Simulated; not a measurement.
# C6H9NO at 3 levels of theory: results, times and hardware

C6H9NO (SMILES N#CC1CCCC1O) has 17 atoms, and is taken here as neutral and with spin multiplicity 1. A run at the CCSD(T)/def2-SVP level (157 basis functions) needed 4.5 min, on 2 threads of an AMD EPYC (Zen 3). Every run below took under five minutes.

Neighbour distances include: C–O 1.40 Å, C–N 1.16 Å, C–C 1.45 to 1.55 Å, O–H 0.97 Å. Single points, computed with an electronic-structure code. Each one ran with 2 threads of an AMD EPYC (Zen 3).

| Method | Basis | Energy (hartree) | Correlation energy (hartree) | Wall time | Notes |
| --- | --- | --- | --- | --- | --- |
| MP2 | def2-TZVPP (374 functions) | −363.31183 | −1.42140 | 76 s | 8 frozen orbitals |
| CCSD(T) | def2-SVP (157 functions) | −362.74164 | −1.26192 | 4.5 min | 8 frozen orbitals |

No ratio is drawn from the two times, since the runs differ in settings.

Another geometry was used too. Neighbour distances include: C–O 1.41 Å, C–N 1.14 Å, C–C 1.44 to 1.55 Å, O–H 0.96 Å. Single point, computed with an electronic-structure code. Settings: def2-SVP (157 functions); no search from other starts. r²SCAN-D4 took 13 s on 2 threads of an AMD EPYC (Zen 3). Result: energy −363.53023 hartree, HOMO–LUMO gap 7.12 eV.

The CCSD(T)/def2-SVP run was launched with `dft run input.yaml --threads 2 --pin off --max-ram 5220MiB --events-out events.jsonl --progress --plain --runs-dir runs`.

Each time is the wall time of a single run on a host shared with other jobs, which makes it rough. The times of the program are those of a development build of December 2026. Unless noted, its times include a search for a lower state from other starts. Results belong to these settings; their convergence is not shown here.
